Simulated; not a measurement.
# C2H3FO2S: results and run times by method

C2H3FO2S has 9 atoms, and is taken here as neutral and with spin multiplicity 1. A geometry optimisation at the B3LYP-D4/STO-3G level (37 basis functions) took 87 s, on 1 thread of an Arm Neoverse N1.

Neighbour distances at the start include: C–S 1.63 to 1.73 Å, C–F 1.41 Å, C–O 1.44 to 1.49 Å, C–C 1.43 Å. Geometry optimisations, run with an electronic-structure code.
- PBE-D4 (6-31G*, 100 functions): 26 s on 2 threads of an Arm Neoverse V1; energy −725.93548 hartree, dipole 1.79 D
- B3LYP-D4 (STO-3G, 37 functions; unrestricted): 87 s on 1 thread of an Arm Neoverse N1; energy −717.54759 hartree, dipole 1.73 D

No cost ratio is given, since the runs differ in hardware and settings.

The B3LYP-D4/STO-3G run was launched with `dft run input.yaml --threads 1 --pin off --max-ram 2048MiB --backend cpu --events-out ev --progress --plain --runs-dir out`.

Times are wall-clock times, each measured once on a shared host, where other jobs can slow it. The program was a development build of December 2026, and later builds may differ in speed. Unless noted, its times include a search for a lower state from other starts. The results hold for the settings shown, and need not be converged.
